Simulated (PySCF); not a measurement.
# C3H11FSi2: results and run times by method

C3H11FSi2 (SMILES CC(CF)[SiH2][SiH3]) has 17 atoms, and is taken here as neutral and with spin multiplicity 1. An NMR calculation at the PBE0/pcSseg-1 level (171 basis functions) took 22 s in PySCF, on 1 thread of an Arm Neoverse V2. Every run below took under a minute.

Neighbour distances include: Si–Si 2.31 Å, Si–C 1.92 Å, C–F 1.38 Å, C–C 1.52 to 1.53 Å. NMR calculations, run with PySCF 2.14.0 (with in-house routines). Settings: density fitting.

| Method | Basis | Mean C shielding (ppm) | Mean H shielding (ppm) | HOMO–LUMO gap (eV) | Wall time | Hardware | Notes |
| --- | --- | --- | --- | --- | --- | --- | --- |
| PBE0 | pcSseg-1 (171 functions) | 142.1 | 28.71 | 8.35 | 22 s | 1 thread, Arm Neoverse V2 | also field gradients |
| WP04 | 6-311+G(2d,p) (244 functions) | 133.4 | 29.46 | 7.67 | 54 s | 1 thread, Intel Xeon Platinum 8488C (Sapphire Rapids) | also fields on a grid |

No ratio is drawn from the two times, since the runs differ in hardware and settings.

Times are wall-clock times, each measured once on a host shared with other jobs, which makes it rough. Results belong to these settings; their convergence is not shown here.
